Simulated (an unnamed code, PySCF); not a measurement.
# C4H8B2FN: results and run times by method

C4H8B2FN (SMILES BN(CBF)CC#C) has 16 atoms, and is taken here as neutral and with spin multiplicity 1.

Neighbour distances include: B–F 1.31 Å, C–N 1.45 to 1.46 Å, C–C 1.20 to 1.45 Å, B–N 1.38 Å. Single points, run with the unnamed code. Each run used 4 threads of an Arm Neoverse V1.

| Method | Basis | Energy (hartree) | Wall time | Notes |
| --- | --- | --- | --- | --- |
| r²SCAN-D4 | def2-SVP (152 functions) | −361.04453 | 2.1 s | no search from other starts |
| HF | STO-3G (48 functions) | −354.80805 | 0.20 s |  |

No ratio is drawn from the two times, since the runs differ in settings.

Another geometry was used too. Neighbour distances include: B–F 1.31 Å, C–N 1.45 to 1.46 Å, B–N 1.38 Å, C–C 1.20 to 1.45 Å. NMR calculation with field gradients, computed with PySCF 2.14.0 (with in-house routines). Settings: pcSseg-1 (176 functions); density fitting; PBE0. Result: mean C shielding 120.2 ppm, mean H shielding 27.86 ppm, HOMO–LUMO gap 7.30 eV.

The r²SCAN-D4/def2-SVP run was launched with `dft run input.yaml --threads 4 --pin off --max-ram 7830MiB --events-out events.jsonl --progress --plain --runs-dir runs`.

Times are wall-clock times, each measured once on a shared host, where other jobs can slow it. The unnamed code was a development build of December 2026, and later builds may differ in speed. Unless noted, its times include a search for a lower state from other starts. Results belong to these settings; their convergence is not shown here.
